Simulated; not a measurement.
# SiPNH2O: results and run times by method

SiPNH2O (SMILES O=[SiH]N=P) has 6 atoms, and is taken here as neutral and with spin multiplicity 1. A run at the r²SCAN-D4/def2-SVP level (74 basis functions) finished in 3.6 s, on 1 thread of an AMD EPYC (Zen 3). Every run below took under ten seconds.

Neighbour distances include: P–N 1.54 Å, Si–O 1.51 Å, Si–N 1.70 Å, P–H 1.45 Å. Single points, run with an electronic-structure code. Hardware for each run: 1 thread of an AMD EPYC (Zen 3).
- r²SCAN-D4 (def2-SVP, 74 functions; no search from other starts): 3.6 s; energy −761.58406 hartree
- HF (STO-3G, 30 functions): 0.61 s; energy −751.13230 hartree

No cost ratio is given, since the runs differ in settings.

The r²SCAN-D4/def2-SVP run was launched with `dft run input.yaml --threads 1 --pin off --max-ram 2610MiB --events-out events.jsonl --progress --plain --runs-dir runs`.

Times are wall-clock times, each measured once on a shared host, where other jobs can slow it. The times of the program are those of a development build of December 2026. Unless noted, its times include a search for a lower state from other starts. The results hold for the settings shown, and need not be converged.
